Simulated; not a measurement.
# Timings for HfGe: PBE, CCSDT(Q) and more

HfGe has 2 atoms, and is taken here with a charge of +1 and with spin multiplicity 4, which need not be its ground state. A run at the CCSDT(Q)/def2-TZVPP level (104 basis functions) needed 49 s, on one NVIDIA H100 GPU and 2 threads of an AMD EPYC 7R13 (Zen 3). Every run below took under five minutes.

Neighbour distances: Hf–Ge 2.46 Å. Single points, computed with an electronic-structure code. Settings: core potential.

| Method | Basis | Energy (hartree) | Correlation energy (hartree) | Wall time | Hardware | Notes |
| --- | --- | --- | --- | --- | --- | --- |
| LDA | def2-TZVPP (104 functions) | −2121.34774 | – | 5.5 s | 1 × NVIDIA H100 + 2 threads, AMD EPYC 7R13 (Zen 3) | unrestricted |
| PBE | def2-TZVPP (104 functions) | −2124.33486 | – | 12 s | 1 × NVIDIA H100 + 2 threads, AMD EPYC 7R13 (Zen 3) | unrestricted |
| r²SCAN | def2-TZVPP (104 functions) | −2124.62608 | – | 11 s | 1 × NVIDIA H100 + 2 threads, AMD EPYC 7R13 (Zen 3) | unrestricted |
| HF | def2-TZVPP (104 functions) | −2122.51182 | – | 43 s | 1 thread, AMD EPYC 7R13 (Zen 3) | unrestricted |
| B3LYP | def2-TZVPP (104 functions) | −2124.68747 | – | 5.0 s | 1 × NVIDIA H100 + 2 threads, AMD EPYC 7R13 (Zen 3) | unrestricted |
| PBE0 | def2-TZVPP (104 functions) | −2124.34720 | – | 4.5 s | 1 × NVIDIA H100 + 2 threads, AMD EPYC 7R13 (Zen 3) | unrestricted |
| ωB97M-V | def2-TZVPP (104 functions) | −2124.42864 | – | 8.5 s | 1 × NVIDIA H100 + 2 threads, AMD EPYC 7R13 (Zen 3) | unrestricted |
| B2PLYP | def2-TZVPP (104 functions) | −2124.04253 | – | 8.5 s | 1 × NVIDIA H100 + 2 threads, AMD EPYC 7R13 (Zen 3) | 18 frozen orbitals; unrestricted |
| MP2 | def2-SVP (64 functions) | −2122.33242 | −0.11828 | 17 s | 1 thread, Intel Xeon 6975P-C (Granite Rapids) | 18 frozen orbitals; restricted open-shell |
| RPA@PBE | def2-TZVPP (104 functions) | −2122.75068 | −0.28610 | 15 s | 1 × NVIDIA H100 + 2 threads, AMD EPYC 7R13 (Zen 3) | 18 frozen orbitals; unrestricted |
| CCSD(T) | def2-TZVPP (104 functions) | −2122.66053 | −0.16711 | 2.6 min | 1 × NVIDIA H100 + 2 threads, AMD EPYC 7R13 (Zen 3) | 18 frozen orbitals; restricted open-shell |
| CCSD(T) | def2-QZVPP (170 functions) | −2122.70946 | −0.17333 | 47 s | 1 × NVIDIA H100 + 2 threads, AMD EPYC 7R13 (Zen 3) | 18 frozen orbitals; restricted open-shell |
| CCSDT | def2-SVP (64 functions) | −2122.36197 | −0.14783 | 2.2 min | 1 thread, Intel Xeon 6975P-C (Granite Rapids) | 18 frozen orbitals; restricted open-shell |
| CCSDT(Q) | def2-TZVPP (104 functions) | −2122.66350 | −0.17007 | 49 s | 1 × NVIDIA H100 + 2 threads, AMD EPYC 7R13 (Zen 3) | 18 frozen orbitals; restricted open-shell |

No ratio to PBE/def2-TZVPP is drawn for the higher levels, because of different hardware or settings or searches for a lower state. ⟨S²⟩ of the unrestricted determinant reaches 4.50, against 3.75 for a pure spin state. CCSDT(Q)/def2-TZVPP lies 2.97 millihartree below CCSD(T)/def2-TZVPP. The T1 diagnostic reaches 0.064, so coupled cluster is less dependable here than usual. A busy host probably lengthened the runs of PBE/def2-TZVPP and B3LYP/def2-TZVPP.

The CCSDT(Q)/def2-TZVPP run was launched with `dft run in.yaml --threads 2 --pin off --events-out ev --progress --plain --max-ram 24576MiB --backend cuda --devices 0, --max-vram 18GiB`.

Each time is the wall time of a single run on a shared host, where other jobs can slow it. Other jobs may have used the GPU too. The program was a development build of December 2026, and later builds may differ in speed. Unless noted, its times include a search for a lower state from other starts. Results belong to these settings; their convergence is not shown here.
